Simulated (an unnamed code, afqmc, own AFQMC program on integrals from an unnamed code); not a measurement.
# The cost of calculations on CHClN

CHClN has 4 atoms, and is taken here as neutral and with spin multiplicity 2.

Neighbour distances: C–N 1.16 Å, C–H 1.09 Å. No bond of normal length joins Cl and CHN, which come within 1.94 Å. The geometry need not be a minimum. Single points, computed with the unnamed code.

| Method | Basis | Energy (hartree) | Correlation energy (hartree) | Wall time | Hardware | Notes |
| --- | --- | --- | --- | --- | --- | --- |
| PBE | cc-pVDZ (51 functions) | −553.26153 | – | 9.0 s | 1 thread, AMD EPYC 7R13 (Zen 3) | unrestricted |
| r²SCAN | cc-pVDZ (51 functions) | −553.47621 | – | 22 s | 1 thread, AMD EPYC 7R13 (Zen 3) | unrestricted |
| HF | cc-pVDZ (51 functions) | −552.33730 | – | 1.4 s | 1 thread, AMD EPYC 7R13 (Zen 3) | unrestricted |
| B3LYP | cc-pVDZ (51 functions) | −553.57980 | – | 6.0 s | 1 thread, AMD EPYC 7R13 (Zen 3) | unrestricted |
| PBE0 | cc-pVDZ (51 functions) | −553.29778 | – | 5.5 s | 1 thread, AMD EPYC 7R13 (Zen 3) | unrestricted |
| ωB97M-V | cc-pVDZ (51 functions) | −553.50811 | – | 23 s | 1 thread, AMD EPYC 7R13 (Zen 3) | unrestricted |
| B2PLYP | cc-pVDZ (51 functions) | −553.33271 | – | 3.2 s | 1 thread, AMD EPYC 7R13 (Zen 3) | 7 frozen orbitals; unrestricted |
| RPA@PBE | cc-pVDZ (51 functions) | −552.95179 | −0.65993 | 12 s | 1 thread, AMD EPYC 7R13 (Zen 3) | 7 frozen orbitals; unrestricted |
| MRCISD+Q(3,3) | cc-pVDZ (51 functions) | −552.76815 | – | 7.5 s | 1 × NVIDIA H100 + 2 threads, AMD EPYC 7R13 (Zen 3) | frozen core; restricted open-shell |
| CCSD(T) | cc-pVDZ (51 functions) | −552.77582 | −0.43852 | 8.5 s | 1 thread, AMD EPYC 7R13 (Zen 3) | 7 frozen orbitals; unrestricted |
| CCSD(T) | def2-QZVPP (214 functions) | −552.98628 | −0.59911 | 39 s | 1 × NVIDIA H100 + 1 thread, AMD EPYC 7R13 (Zen 3) | 7 frozen orbitals; unrestricted |
| CCSDT(Q) | cc-pVDZ (51 functions) | −552.77786 | −0.44056 | 14 s | 1 × NVIDIA H100 + 2 threads, AMD EPYC 7R13 (Zen 3) | 7 frozen orbitals; unrestricted |

No ratio to PBE/cc-pVDZ is drawn for the higher levels, because of different hardware or settings or searches for a lower state. CCSDT(Q)/cc-pVDZ lies 2.04 millihartree below CCSD(T)/cc-pVDZ.

The geometry is the same as above. Single point, computed with afqmc (an in-house AFQMC program). Settings: cc-pVTZ (108 functions); unrestricted; 17 correlated electrons; integrals made beforehand. AFQMC/CISD (phaseless, with the CISD trial state; statistical error 0.46 millihartree) result: energy −552.93678 hartree.

The AFQMC/CISD/cc-pVTZ run was launched with `afqmc ham --method phaseless --trial cisd --walkers 1500 --populations 20 --least-time 60 --time-step 0.005 --steps-per-block 50 --equilibration-blocks 28 --max-blocks 4000 --target-error 0.00024 --factor-cut 1e-05 --start spin_pure --seed 1841 --release-times 0.24,0.51,0.99,1.5 --release-step 0.03 --release-every 4 --taylor-order 6`.

Times are wall-clock times, each measured once on a host shared with other jobs, which makes it rough. Other jobs may have used the GPU too. The times of the unnamed code are those of a development build of December 2026. Unless noted, its times include a search for a lower state from other starts. Results belong to these settings; their convergence is not shown here.
